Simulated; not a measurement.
# Si15C15Cl: results and run times by method

The system is a supercell of composition Si15C15Cl with a charge of −2 per cell. A run at the HSE06 level (31 atoms, 1×1×1 shifted k mesh) needed 21 s, on 8 threads of an Intel Xeon Platinum 8488C (Sapphire Rapids), building on an earlier run. Every run below took under a minute.

Cell: 31 atoms, edges of 6.188, 6.188 and 10.129 Å, angles of 90°, 90° and 120°, 10.83 Å³ per atom. Single points with forces, computed with an electronic-structure code. Settings: a 1×1×1 shifted k mesh; spin-polarised; total moment held. Each one ran with 8 threads of an Intel Xeon Platinum 8488C (Sapphire Rapids).
- PBE (plane waves to 550 eV with PAW (an earlier set)): 3.0 s; gap 0.61 eV, largest force 0.015 eV/Å, net moment 1.00 μB
- r²SCAN (plane waves to 500 eV with PAW (an earlier set)): 6.3 s; gap 1.05 eV, largest force 0.309 eV/Å, net moment 1.00 μB
- HSE06 (plane waves to 420 eV with PAW (an earlier set); started from an earlier run; also populations, field gradients and analysis of states): 21 s; largest force 0.269 eV/Å

No ratio to PBE is drawn for r²SCAN or HSE06, since the runs differ in settings. At one k point in this cell, the results of HSE06 may be off.

The HSE06 run was launched with `dft run input.yaml --threads 8 --pin off --max-ram 18841MiB --backend cpu --events-out ev --progress --plain --runs-dir out`.

Times are wall-clock times, each measured once on a shared host, where other jobs can slow it. The times of the program are those of a development build of December 2026. With spin, its times can include a search for a lower state. Gaps lie between the cell's highest filled and lowest empty level on the k mesh. The 1×1×1 mesh is coarse, and a denser one would cost more. The results hold for the settings shown, and need not be converged.
